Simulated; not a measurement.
# What PBE and RPA@PBE cost for AsP3

AsP3 has 4 atoms, and is taken here as neutral and with spin multiplicity 5, which need not be its ground state. A run at the RPA@PBE/def2-TZVP level (159 basis functions) took 3.1 s, on 4 threads of an Arm Neoverse V2, building on an earlier run.

Neighbour distances: As–P 2.31 Å, P–P 2.16 to 2.25 Å. Single points, computed with an electronic-structure code. Settings: unrestricted; no search from other starts. Each one ran with 4 threads of an Arm Neoverse V2.

| Method | Basis | Energy (hartree) | Correlation energy (hartree) | Wall time | Notes |
| --- | --- | --- | --- | --- | --- |
| PBE-D4 | def2-TZVP (159 functions) | −3259.12479 | – | 1.9 s | started from an earlier run |
| B97M-V | def2-TZVP (159 functions) | −3259.23286 | – | 8.5 s | started from an earlier run |
| r²SCAN-D4 | def2-TZVP (159 functions) | −3259.83222 | – | 5.5 s | started from an earlier run |
| HF | STO-3G (45 functions) | −3219.99371 | – | 0.20 s |  |
| BHLYP-D4 | def2-TZVP (159 functions) | −3259.89475 | – | 4.2 s | started from an earlier run |
| LC-ωPBE | def2-TZVP (159 functions) | −3259.26240 | – | 3.1 s | started from an earlier run |
| PBE0-D4 | def2-TZVP (159 functions) | −3259.26472 | – | 3.2 s | started from an earlier run |
| PBE-QIDH | def2-TZVP (159 functions) | −3258.65996 | – | 5.5 s | 24 frozen orbitals; started from an earlier run |
| RPA@PBE | def2-TZVP (159 functions) | −3257.36939 | −1.00968 | 3.1 s | 24 frozen orbitals; started from an earlier run |

No ratio to PBE-D4/def2-TZVP is drawn for the higher levels, because of a start from an earlier run.

The RPA@PBE/def2-TZVP run was launched with `dft run in.yaml --threads 4 --pin off --events-out ev --progress --plain --max-ram 3916MiB`.

Each time is the wall time of a single run on a shared host, where other jobs can slow it. The program was a development build of December 2026, and later builds may differ in speed. Results belong to these settings; their convergence is not shown here.
